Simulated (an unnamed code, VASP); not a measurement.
# The cost of calculations on B48N47

The system is a supercell of composition B48N47 with a charge of +2 per cell. A run at the HSE06 level (95 atoms, 1×1×1 shifted k mesh) finished in 20 s in the unnamed code, on one NVIDIA GB200 GPU and 8 threads of an Arm Neoverse V2.

Cell: 95 atoms, edges of 7.623, 8.802 and 8.407 Å, angles of 90°, 5.94 Å³ per atom. Single point with forces, populations and analysis of states, computed with the unnamed code. Settings: plane waves to 420 eV with PAW; a 1×1×1 shifted k mesh; spin-polarised; symmetry off. HSE06 took 20 s on one NVIDIA GB200 GPU and 8 threads of an Arm Neoverse V2. Result: gap 1.85 eV, largest force 0.219 eV/Å, net moment 1.00 μB.

The cell is the same as above. Single point with forces, stress and populations, computed with VASP 6.6.1. Settings: plane waves to 520 eV with PAW (B, N); a 1×1×1 shifted k mesh; spin-polarised; symmetry off; PBEsol. Result: largest force 0.034 eV/Å, net moment 1.00 μB.

A busy host probably lengthened the run of PBEsol.

The HSE06 run was launched with `dft run in.yaml --threads 8 --pin off --max-ram 118750MiB --runs-dir r --events-out ev --progress --plain --backend cuda --devices 0, --max-vram 170GiB`.

Each time is the wall time of a single run on a host shared with other jobs, which makes it rough. Other jobs may have used the GPU too. The unnamed code was a development build of December 2026, and later builds may differ in speed. With spin, its times can include a search for a lower state. Gaps lie between the cell's highest filled and lowest empty level on the k mesh. The 1×1×1 mesh is coarse, and a denser one would cost more. The results hold for the settings shown, and need not be converged.
